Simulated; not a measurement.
# What MP2 and CCSD(T) cost for MoNH2SOF

MoNH2SOF has 7 atoms, and is taken here as neutral and with spin multiplicity 1. A run at the CCSD(T)/def2-SVP level (101 basis functions) took 27 s, on 2 threads of an Arm Neoverse V1. Every run below took under a minute.

Neighbour distances include: Mo–S 2.24 Å, Mo–F 2.35 Å, Mo–O 1.71 Å, Mo–N 1.80 Å. Single points, run with an electronic-structure code. Settings: core potential. Each one ran with 2 threads of an Arm Neoverse V1.
- MP2 (def2-TZVPP, 219 functions; 8 frozen orbitals): 19 s; energy −696.52684 hartree, correlation energy −1.52696 hartree
- CCSD(T) (def2-SVP, 101 functions; 8 frozen orbitals): 27 s; energy −695.69474 hartree, correlation energy −1.16563 hartree

No ratio is drawn from the two times, since the runs differ in settings.

The CCSD(T)/def2-SVP run was launched with `dft run input.yaml --threads 2 --pin off --max-ram 5220MiB --events-out events.jsonl --progress --plain --runs-dir runs`.

Each time is the wall time of a single run on a host shared with other jobs, which makes it rough. The program was a development build of December 2026, and later builds may differ in speed. Unless noted, its times include a search for a lower state from other starts. Results belong to these settings; their convergence is not shown here.
